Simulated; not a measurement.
# The cost of calculations on CH8N2OSi

CH8N2OSi (SMILES CN[SiH](N)O) has 13 atoms, and is taken here as neutral and with spin multiplicity 1. A run at the CCSD(T)/def2-TZVPP level (278 basis functions) took 4.5 min, on 4 threads of an Arm Neoverse V1. Every run below took under five minutes.

Neighbour distances include: Si–O 1.65 Å, Si–N 1.70 Å, C–N 1.44 Å, Si–H 1.49 Å. Single points, computed with an electronic-structure code. Each one ran with 4 threads of an Arm Neoverse V1.

| Method | Basis | Energy (hartree) | Correlation energy (hartree) | HOMO–LUMO gap (eV) | Dipole (D) | Wall time | Notes |
| --- | --- | --- | --- | --- | --- | --- | --- |
| PBE-D4 | def2-TZVPP (278 functions) | −516.94357 | – | 5.48 | 0.89 | 2.9 s | also forces |
| r²SCAN-D4 | def2-TZVPP (278 functions) | −517.21507 | – | 6.46 | 0.91 | 6.0 s | also forces |
| B3LYP-D4 | def2-TZVPP (278 functions) | −517.40602 | – | 7.11 | 0.94 | 5.5 s | also forces |
| PBE0-D4 | def2-TZVPP (278 functions) | −516.98881 | – | 7.69 | – | 3.3 s |  |
| ωB97X-V | def2-TZVPP (278 functions) | −517.24521 | – | 11.98 | – | 9.0 s |  |
| B2PLYP | def2-TZVPP (278 functions) | −517.07028 | – | – | – | 6.5 s | 9 frozen orbitals |
| MP2 | def2-QZVPP (538 functions) | −516.50909 | −1.03921 | – | – | 30 s | 9 frozen orbitals |
| CCSD(T) | def2-TZVPP (278 functions) | −516.49157 | −1.04281 | – | – | 4.5 min | 9 frozen orbitals |

With matching settings and hardware, r²SCAN-D4/def2-TZVPP took about 2.1 times as long as PBE-D4/def2-TZVPP, and B3LYP-D4/def2-TZVPP about 1.9 times. No ratio to PBE-D4/def2-TZVPP is drawn for the other higher levels, since the runs differ in settings.

The CCSD(T)/def2-TZVPP run was launched with `dft run in.yaml --threads 4 --pin off --events-out ev --progress --plain --max-ram 10444MiB`.

Times are wall-clock times, each measured once on a shared host, where other jobs can slow it. The times of the program are those of a development build of December 2026. Unless noted, its times include a search for a lower state from other starts. Results belong to these settings; their convergence is not shown here.
